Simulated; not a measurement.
# What PBE and CCSD(T) cost for C3H8GaN

C3H8GaN (SMILES C=[C](N)[GaH][CH3]) has 13 atoms, and is taken here as neutral and with spin multiplicity 1. A run at the CCSD(T)/def2-TZVPP level (284 basis functions) needed 7.0 s, on one NVIDIA H100 GPU and 2 threads of an AMD EPYC 7R13 (Zen 3).

Neighbour distances include: Ga–C 1.96 to 1.97 Å, C–N 1.38 Å, C–C 1.34 Å, Ga–H 1.58 Å. Single points, run with an electronic-structure code. Hardware for each run: one NVIDIA H100 GPU and 2 threads of an AMD EPYC 7R13 (Zen 3).

| Method | Basis | Energy (hartree) | Correlation energy (hartree) | HOMO–LUMO gap (eV) | Dipole (D) | Wall time | Notes |
| --- | --- | --- | --- | --- | --- | --- | --- |
| PBE-D4 | def2-TZVPP (284 functions) | −2098.26343 | – | 2.85 | 0.95 | 7.0 s | also forces |
| r²SCAN-D4 | def2-TZVPP (284 functions) | −2098.66546 | – | 3.25 | 0.95 | 6.5 s | also forces |
| B3LYP-D4 | def2-TZVPP (284 functions) | −2098.85544 | – | 4.27 | 0.92 | 5.5 s | also forces |
| PBE0-D4 | def2-TZVPP (284 functions) | −2098.32175 | – | 4.74 | – | 3.6 s |  |
| ωB97X-V | def2-TZVPP (284 functions) | −2098.54880 | – | 8.91 | – | 3.3 s |  |
| B2PLYP | def2-TZVPP (284 functions) | −2098.25690 | – | – | – | 3.9 s | 13 frozen orbitals |
| MP2 | def2-QZVPP (557 functions) | −2097.28821 | −1.24507 | – | – | 6.0 s | 13 frozen orbitals |
| CCSD(T) | def2-TZVPP (284 functions) | −2097.02123 | −1.02654 | – | – | 7.0 s | 13 frozen orbitals |

No ratio to PBE-D4/def2-TZVPP is drawn for the higher levels, because of different settings or a GPU on a shared host.

The CCSD(T)/def2-TZVPP run was launched with `dft run in.yaml --threads 2 --pin off --events-out ev --progress --plain --max-ram 32768MiB --backend cuda --devices 0, --max-vram 18GiB`.

Each time is the wall time of a single run on a host shared with other jobs, which makes it rough. Other jobs may have used the GPU too. The times of the program are those of a development build of December 2026. Unless noted, its times include a search for a lower state from other starts. The results hold for the settings shown, and need not be converged.
